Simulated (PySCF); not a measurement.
# How long does PBE0 take for C2H7FOSi2?

C2H7FOSi2 (SMILES F[SiH]1CC[SiH2]O1) has 13 atoms, and is taken here as neutral and with spin multiplicity 1. An NMR calculation at the PBE0/pcSseg-1 level (151 basis functions) finished in 11 s in PySCF, on 1 thread of an Arm Neoverse V2.

Neighbour distances include: Si–F 1.62 Å, Si–O 1.66 to 1.69 Å, Si–C 1.88 to 1.90 Å, C–C 1.55 Å. NMR calculations, run with PySCF 2.14.0 (with in-house routines). Settings: density fitting. Each one ran with 1 thread of an Arm Neoverse V2.

| Method | Basis | Mean C shielding (ppm) | Mean H shielding (ppm) | HOMO–LUMO gap (eV) | Wall time | Notes |
| --- | --- | --- | --- | --- | --- | --- |
| PBE0 | pcSseg-1 (151 functions) | 177.0 | 28.48 | 8.92 | 11 s | continuum solvent, methanol |
| WP04 | pcSseg-2 (328 functions) | 162.0 | 29.18 | 8.32 | 41 s |  |

No cost ratio is given, since the runs differ in settings.

Times are wall-clock times, each measured once on a shared host, where other jobs can slow it. Results belong to these settings; their convergence is not shown here.
